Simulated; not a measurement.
# The cost of calculations on AlB2H5O

AlB2H5O has 9 atoms, and is taken here as neutral and with spin multiplicity 1. A run at the CCSD(T)/def2-TZVPP level (205 basis functions) needed 60 s, on 2 threads of an Intel Xeon Platinum 8259CL (Cascade Lake).

Neighbour distances: Al–B 2.07 Å, B–O 1.34 to 1.37 Å, Al–H 1.61 Å, B–H 1.20 to 1.24 Å. Single points, computed with an electronic-structure code. Settings: def2-TZVPP (205 functions). Each one ran with 2 threads of an Intel Xeon Platinum 8259CL (Cascade Lake).

| Method | Energy (hartree) | Correlation energy (hartree) | HOMO–LUMO gap (eV) | Wall time | Notes |
| --- | --- | --- | --- | --- | --- |
| PBE-D4 | −370.11798 | – | – | 2.6 s |  |
| r²SCAN-D4 | −370.31910 | – | – | 6.0 s |  |
| B3LYP-D4 | −370.47248 | – | – | 3.9 s |  |
| PBE0-D4 | −370.15164 | – | 4.20 | 4.1 s |  |
| ωB97M-V | −370.34299 | – | – | 9.5 s |  |
| CCSD(T) | −369.71021 | −0.59415 | – | 60 s | 8 frozen orbitals |

At the same numerical settings on the same kind of machine, r²SCAN-D4 took about 2.3 times as long as PBE-D4, ωB97M-V about 3.7 times and CCSD(T) about 23 times.

The CCSD(T) run was launched with `dft run in.yaml --threads 2 --pin off --events-out ev --progress --plain --max-ram 4352MiB`.

Times are wall-clock times, each measured once on a shared host, where other jobs can slow it. The program was a development build of December 2026, and later builds may differ in speed. Unless noted, its times include a search for a lower state from other starts. Results belong to these settings; their convergence is not shown here.
